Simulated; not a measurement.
# How long does r²SCAN take for C5H6BrClO?

C5H6BrClO (SMILES OC1CCC1=C(Cl)Br) has 14 atoms, and is taken here as neutral and with spin multiplicity 1. A run at the r²SCAN-D4/def2-SVP level (164 basis functions) needed 2.2 s, on 4 threads of an Arm Neoverse V2.

Neighbour distances include: C–Br 1.91 Å, C–Cl 1.72 Å, C–O 1.40 Å, C–C 1.32 to 1.55 Å. Single points, computed with an electronic-structure code. Hardware for each run: 4 threads of an Arm Neoverse V2.
- r²SCAN-D4 (def2-SVP, 164 functions; no search from other starts): 2.2 s; energy −3302.81827 hartree
- HF (STO-3G, 63 functions): 0.26 s; energy −3263.55455 hartree

No ratio is drawn from the two times, since the runs differ in settings.

The r²SCAN-D4/def2-SVP run was launched with `dft run input.yaml --threads 4 --pin off --max-ram 7830MiB --events-out events.jsonl --progress --plain --runs-dir runs`.

Each time is the wall time of a single run on a shared host, where other jobs can slow it. The times of the program are those of a development build of December 2026. Unless noted, its times include a search for a lower state from other starts. Results belong to these settings; their convergence is not shown here.
